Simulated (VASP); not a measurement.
# The cost of calculations on MnRh2O4

The system is a crystal of composition MnRh2O4. A run at the r²SCAN level (14 atoms, 5×5×5 k mesh) took 7.1 min in VASP, with 4 MPI ranks on an Intel Xeon Platinum 8375C (Ice Lake). Every run below took under ten minutes.

Cell: 14 atoms, space group Fd-3m, edges of 6.094 Å, angles of 60°, 11.43 Å³ per atom. Single points with forces, stress, populations and field gradients, run with VASP 6.6.1. Settings: a 5×5×5 k mesh; spin-polarised.
- PBE (plane waves to 520 eV with PAW (Mn_pv, O, Rh_pv)): 6.5 min with 1 MPI rank on an AMD EPYC 7R13 (Zen 3); gap 0.89 eV, pressure 3.5 GPa, largest force 0.210 eV/Å, net moment 0.00 μB
- RPBE (plane waves to 520 eV with PAW (Mn_pv, O, Rh_pv)): 5.6 min with 1 MPI rank on an Intel Xeon Platinum 8488C (Sapphire Rapids); gap 0.99 eV, pressure 9.0 GPa, largest force 0.228 eV/Å, net moment 10.00 μB
- r²SCAN (plane waves to 580 eV with PAW (Mn_pv, O, Rh_pv)): 7.1 min with 4 MPI ranks on an Intel Xeon Platinum 8375C (Ice Lake); gap 1.41 eV, pressure 0.2 GPa, largest force 0.002 eV/Å, net moment 10.00 μB

No ratio to PBE is drawn for r²SCAN, since the runs differ in hardware and settings. The time of r²SCAN includes a first step with PBE, which took 2.3 min.

Each step of the r²SCAN run was launched with `mpirun -np 4 vasp_std > vasp.out`.

Each time is the wall time of a single run on a host shared with other jobs, which makes it rough. Gaps are read on the k mesh, which can miss the band edges. Results belong to these settings; their convergence is not shown here.
